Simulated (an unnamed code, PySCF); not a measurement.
# Timings for C5H3FO2: CCSD(T) and more

C5H3FO2 (SMILES O=c1ccocc1F) has 11 atoms, and is taken here as neutral and with spin multiplicity 1. A run at the CCSD(T)/def2-SVP level (127 basis functions) needed 42 s in the unnamed code, on 2 threads of an Arm Neoverse V2.

Neighbour distances: C–F 1.34 Å, C–O 1.21 to 1.34 Å, C–C 1.34 to 1.47 Å, C–H 1.08 Å. NMR calculations, computed with PySCF 2.14.0 (with in-house routines). Settings: density fitting.
- revPBE (IGLO-II, 194 functions; continuum solvent, acetonitrile): mean C shielding 34.1 ppm, mean H shielding 24.52 ppm, HOMO–LUMO gap 3.81 eV
- PBE0 (pcSseg-1, 151 functions): mean C shielding 32.2 ppm, mean H shielding 24.24 ppm, HOMO–LUMO gap 6.07 eV

Another geometry was used too. Neighbour distances: C–F 1.33 Å, C–O 1.22 to 1.35 Å, C–C 1.35 to 1.47 Å, C–H 1.09 Å. Single points, run with the unnamed code. Each run used 2 threads of an Arm Neoverse V2.
- MP2 (def2-TZVPP, 290 functions; 8 frozen orbitals): 15 s; energy −441.84981 hartree, correlation energy −1.47020 hartree
- CCSD(T) (def2-SVP, 127 functions; 8 frozen orbitals): 42 s; energy −441.10636 hartree, correlation energy −1.24990 hartree

No cost ratio is given, since the runs differ in settings.

Neighbour distances: C–F 1.34 Å, C–O 1.21 to 1.34 Å, C–C 1.34 to 1.47 Å, C–H 1.08 Å. Single point, computed with the unnamed code. Settings: def2-SVP (127 functions); no search from other starts. r²SCAN-D4 took 2.7 s on 2 threads of an Arm Neoverse V2. Result: energy −442.02811 hartree.

The CCSD(T)/def2-SVP run was launched with `dft run input.yaml --threads 2 --pin off --max-ram 4350MiB --events-out events.jsonl --progress --plain --runs-dir runs`.

Each time is the wall time of a single run on a host shared with other jobs, which makes it rough. The times of the unnamed code are those of a development build of December 2026. Unless noted, its times include a search for a lower state from other starts. Results belong to these settings; their convergence is not shown here.
